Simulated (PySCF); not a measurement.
# The cost of calculations on C7H16NO2

C7H16NO2 (SMILES CC(=O)OCC[N+](C)(C)C) has 26 atoms, and is taken here with a charge of +1 and with spin multiplicity 1. An NMR calculation at the B3LYP/pcSseg-1 level (250 basis functions) needed 87 s in PySCF, on 1 thread of an AMD EPYC 9R14 (Zen 4).

Neighbour distances: C–O 1.21 to 1.42 Å, C–N 1.47 to 1.50 Å, C–C 1.49 to 1.53 Å, C–H 1.09 Å. NMR calculations, run with PySCF 2.14.0 (with in-house routines). Settings: pcSseg-1 (250 functions); density fitting. Each run used 1 thread of an AMD EPYC 9R14 (Zen 4).
- PBE: 2.1 min; mean C shielding 110.7 ppm, mean H shielding 28.27 ppm, HOMO–LUMO gap 5.47 eV
- B3LYP: 87 s; mean C shielding 109.5 ppm, mean H shielding 28.48 ppm, HOMO–LUMO gap 7.71 eV
- PBE0: 77 s; mean C shielding 115.5 ppm, mean H shielding 28.37 ppm, HOMO–LUMO gap 8.27 eV

No ratio to PBE is drawn for B3LYP or PBE0, because of possibly different loads on the hosts. A busy host probably lengthened the runs of PBE, B3LYP and PBE0.

Each time is the wall time of a single run on a host shared with other jobs, which makes it rough. The results hold for the settings shown, and need not be converged.
